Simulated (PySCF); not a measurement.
C5H9FSi at 2 levels of theory: results, times and hardware

C5H9FSi (SMILES C#CC(F)C(C)[SiH3]) has 16 atoms, and is taken here as neutral and with spin multiplicity 1. An NMR calculation at the PBE0/pcSseg-1 level (171 basis functions) needed 22 s in PySCF, on 1 thread of an Arm Neoverse V1. Every run below took under a minute.

Neighbour distances include: Si–C 1.91 Å, C–F 1.39 Å, C–C 1.20 to 1.53 Å, Si–H 1.46 Å. NMR calculation, computed with PySCF 2.14.0 (with in-house routines). Settings: pcSseg-1 (171 functions); density fitting; continuum solvent, water. PBE0 took 22 s on 1 thread of an Arm Neoverse V1. Result: mean C shielding 125.3 ppm, mean H shielding 28.88 ppm, HOMO–LUMO gap 8.33 eV.

Another geometry was used too. Neighbour distances include: Si–C 1.94 Å, C–F 1.43 Å, C–C 1.20 to 1.54 Å, Si–H 1.45 to 1.46 Å. NMR calculation, run with PySCF 2.14.0 (with in-house routines). Settings: def2-SVP (147 functions); density fitting. OPBE took 25 s on 1 thread of an Arm Neoverse V1. Result: mean C shielding 137.9 ppm, mean H shielding 28.91 ppm, HOMO–LUMO gap 5.78 eV.

Each time is the wall time of a single run on a shared host, where other jobs can slow it. The results hold for the settings shown, and need not be converged.
